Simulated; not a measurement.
# What PBE and HSE06 cost for Mo32S65

The system is a supercell of composition Mo32S65 with a charge of −2 per cell. A run at the HSE06 level (97 atoms, 1×1×1 shifted k mesh) took 37 s, on one NVIDIA H100 GPU and 4 threads of an AMD EPYC 7R13 (Zen 3), building on an earlier run.

Cell: 97 atoms, edges of 12.489, 12.489 and 12.083 Å, angles of 90°, 90° and 120°, 16.83 Å³ per atom. Single points with forces, run with an electronic-structure code. Settings: no spin polarisation. Hardware for each run: one NVIDIA H100 GPU and 4 threads of an AMD EPYC 7R13 (Zen 3).

| Method | Basis | k mesh | Gap (eV) | Largest force (eV/Å) | Wall time | Notes |
| --- | --- | --- | --- | --- | --- | --- |
| PBE | PAW (an earlier set), 420 eV | 2×2×2 shifted | 0.40 | 0.057 | 13 s | started from an earlier run; also populations and analysis of states |
| r²SCAN | PAW (an earlier set), 500 eV | 1×1×1 shifted | 0.47 | 0.236 | 4.4 s |  |
| HSE06 | PAW (an earlier set), 420 eV | 1×1×1 shifted | 0.82 | 0.576 | 37 s | started from an earlier run; also populations and analysis of states |

No ratio to PBE is drawn for r²SCAN or HSE06, since the runs differ in settings.

Each time is the wall time of a single run on a shared host, where other jobs can slow it. Other jobs may have used the GPU too. The times of the program are those of a development build of December 2026. Gaps lie between the cell's highest filled and lowest empty level on the k mesh. Results belong to these settings; their convergence is not shown here.
